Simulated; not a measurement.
# NbAuO2: results and run times by method

The system is a crystal of composition NbAuO2. A run at the r²SCAN level (4 atoms, 12×12×12 k mesh) needed 96 s, on 1 thread of an Arm Neoverse N1. Every run below took under ten minutes.

Starting cell: 4 atoms, space group R-3m, edges of 9.583 Å, angles of 17.9°, 18.23 Å³ per atom. Relaxation of cell and atoms, run with an electronic-structure code. Settings: plane waves to 420 eV with PAW; a 12×12×12 k mesh; no spin polarisation. PBE took 8.5 min on 1 thread of an Arm Neoverse N1. Result: relaxed volume 18.80 Å³/atom, no gap.

Another cell: 4 atoms, space group R-3m, edges of 10.017 Å, angles of 17°, 18.80 Å³ per atom. Single point with forces and stress, run with an electronic-structure code. Settings: plane waves to 500 eV with PAW; a 12×12×12 k mesh; no spin polarisation. r²SCAN took 96 s on 1 thread of an Arm Neoverse N1. Result: no gap, pressure −2.5 GPa, largest force 0.362 eV/Å.

The r²SCAN run was launched with `dft run input.yaml --threads 1 --pin off --max-ram 2560MiB --backend cpu --events-out ev --progress --plain --runs-dir out`.

Each time is the wall time of a single run on a shared host, where other jobs can slow it. The program was a development build of December 2026, and later builds may differ in speed. The results hold for the settings shown, and need not be converged.
